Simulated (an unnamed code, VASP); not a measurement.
# The cost of calculations on Eu2TlSn

The system is a crystal of composition Eu2TlSn. A relaxation of cell and atoms at the r²SCAN level (4 atoms, 10×10×10 k mesh) finished in 4.2 min in the unnamed code, on 1 thread of an Arm Neoverse V2.

Starting cell: 4 atoms, space group Fm-3m, edges of 5.597 Å, angles of 60°, 31.00 Å³ per atom. Relaxation of cell and atoms, run with the unnamed code. Further output: populations. Settings: plane waves to 500 eV with PAW; a 10×10×10 k mesh; spin-polarised. r²SCAN took 4.2 min on 1 thread of an Arm Neoverse V2. Result: relaxed volume 30.67 Å³/atom, no gap, net moment 14.45 μB.

The cell is the same as at the start above. Single point with populations and fields on a grid, run with VASP 6.6.1. Settings: plane waves to 600 eV with PAW (Eu, Sn_d, Tl_d); a 4×4×4 k mesh; spin-polarised; PBE. Result: no gap, pressure 0.2 GPa.

A busy host probably lengthened the run of PBE.

The r²SCAN run was launched with `dft run input.yaml --threads 1 --pin off --max-ram 2560MiB --backend cpu --events-out ev --progress --plain --runs-dir out`.

Times are wall-clock times, each measured once on a shared host, where other jobs can slow it. The unnamed code was a development build of December 2026, and later builds may differ in speed. With spin, its times can include a search for a lower state. Some runs may not have reached the lowest state. The results hold for the settings shown, and need not be converged.
